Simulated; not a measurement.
# LiBSiH4O: results and run times by method

LiBSiH4O has 8 atoms, and is taken here as neutral and with spin multiplicity 1. A run at the CCSD(T)/def2-TZVPP level (179 basis functions) finished in 37 s, on 2 threads of an Arm Neoverse V2.

Neighbour distances include: B–O 1.25 Å, Li–O 1.74 Å, Li–B 2.36 Å, Si–H 1.47 to 1.51 Å. Single points, computed with an electronic-structure code. Settings: def2-TZVPP (179 functions). Each run used 2 threads of an Arm Neoverse V2.
- PBE-D4: 2.0 s; energy −399.26636 hartree
- r²SCAN-D4: 4.0 s; energy −399.47837 hartree
- B3LYP-D4: 2.8 s; energy −399.61977 hartree
- PBE0-D4: 2.6 s; energy −399.30497 hartree, HOMO–LUMO gap 4.45 eV
- ωB97M-V: 10 s; energy −399.50155 hartree
- CCSD(T) (7 frozen orbitals): 37 s; energy −398.91073 hartree, correlation energy −0.56323 hartree

With matching settings and hardware, r²SCAN-D4 took about 2.0 times as long as PBE-D4, ωB97M-V about 4.9 times and CCSD(T) about 18 times.

The CCSD(T) run was launched with `dft run in.yaml --threads 2 --pin off --events-out ev --progress --plain --max-ram 4352MiB`.

Each time is the wall time of a single run on a host shared with other jobs, which makes it rough. The times of the program are those of a development build of December 2026. Unless noted, its times include a search for a lower state from other starts. Results belong to these settings; their convergence is not shown here.
